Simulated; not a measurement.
# How long does r²SCAN take for Mg3Si?

The system is a crystal of composition Mg3Si. A relaxation of cell and atoms at the r²SCAN level (4 atoms, 12×12×12 k mesh) needed 44 s, on 1 thread of a virtual AMD Turin (Zen 5).

Starting cell: 4 atoms, space group Pm-3m, edges of 4.297 Å, angles of 90°, 19.84 Å³ per atom. Relaxations of cell and atoms, computed with an electronic-structure code. Further output: fields on a grid. Settings: a 12×12×12 k mesh; no spin polarisation.

| Method | Basis | Relaxed volume (Å³/atom) | Gap (eV) | Wall time | Hardware |
| --- | --- | --- | --- | --- | --- |
| PBE | PAW, 420 eV | 19.37 | none | 28 s | 1 thread, Arm Neoverse V1 |
| r²SCAN | PAW, 500 eV | 19.03 | none | 44 s | 1 thread, virtual AMD Turin (Zen 5) |

No cost ratio is given, since the runs differ in hardware and settings.

The r²SCAN run was launched with `dft run input.yaml --threads 1 --pin off --max-ram 3072MiB --backend cpu --events-out ev --progress --plain --runs-dir out`.

Times are wall-clock times, each measured once on a shared host, where other jobs can slow it. The times of the program are those of a development build of December 2026. Results belong to these settings; their convergence is not shown here.
